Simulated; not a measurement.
# CH3BFMg at 3 levels of theory: results, times and hardware

CH3BFMg (SMILES C[B+][Mg][F]) has 7 atoms, and is taken here with a charge of +1 and with spin multiplicity 1. A run at the CCSD(T)/def2-TZVP level (143 basis functions) took 1.7 min, on 1 thread of an AMD EPYC (Zen 3). Every run below took under five minutes.

Neighbour distances: Mg–F 1.66 Å, Mg–B 2.11 Å, B–C 1.44 Å, C–H 1.10 to 1.11 Å. Single points, run with an electronic-structure code. Each run used 1 thread of an AMD EPYC (Zen 3).

| Method | Basis | Energy (hartree) | Wall time | Notes |
| --- | --- | --- | --- | --- |
| r²SCAN-D4 | def2-SVP (75 functions) | −364.09397 | 4.2 s | no search from other starts |
| HF | STO-3G (27 functions) | −358.50562 | 0.49 s |  |

No ratio is drawn from the two times, since the runs differ in settings.

Another geometry was used too. Neighbour distances: Mg–F 1.74 Å, Mg–B 2.35 Å, B–C 1.47 Å, C–H 1.11 Å. Single point, run with an electronic-structure code. Settings: def2-TZVP (143 functions). CCSD(T) (4 frozen orbitals) took 1.7 min on 1 thread of an AMD EPYC (Zen 3). Result: energy −363.91691 hartree, correlation energy −0.72755 hartree.

The CCSD(T)/def2-TZVP run was launched with `dft run input.yaml --threads 1 --pin off --max-ram 2610MiB --events-out events.jsonl --progress --plain --runs-dir runs`.

Each time is the wall time of a single run on a host shared with other jobs, which makes it rough. The program was a development build of December 2026, and later builds may differ in speed. Unless noted, its times include a search for a lower state from other starts. Results belong to these settings; their convergence is not shown here.
